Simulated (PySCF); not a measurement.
# What ωB97X-D and B3LYP cost for C7H10O

C7H10O (SMILES OC1CC2C=CC1C2) has 18 atoms, and is taken here as neutral and with spin multiplicity 1. A run at the B3LYP/def2-SVP level (162 basis functions) finished in 13 s in PySCF, on 1 thread of an Arm Neoverse V1.

Neighbour distances: C–O 1.41 Å, C–C 1.33 to 1.55 Å, O–H 0.96 Å, C–H 1.07 to 1.10 Å. NMR calculation, run with PySCF 2.14.0 (with in-house routines). Settings: pcSseg-1 (186 functions); density fitting; continuum solvent, dichloromethane. ωB97X-D took 41 s on 1 thread of an Arm Neoverse V1. Result: mean C shielding 107.2 ppm, mean H shielding 28.74 ppm, HOMO–LUMO gap 10.96 eV.

The geometry is the same as above. Single point, computed with PySCF 2.14.0 (with in-house routines). Settings: def2-SVP (162 functions); density fitting; continuum solvent, dichloromethane. B3LYP took 13 s on 1 thread of an Arm Neoverse V1. Result: energy −347.69232 hartree, HOMO–LUMO gap 6.90 eV, dipole 1.88 D.

Times are wall-clock times, each measured once on a host shared with other jobs, which makes it rough. The results hold for the settings shown, and need not be converged.
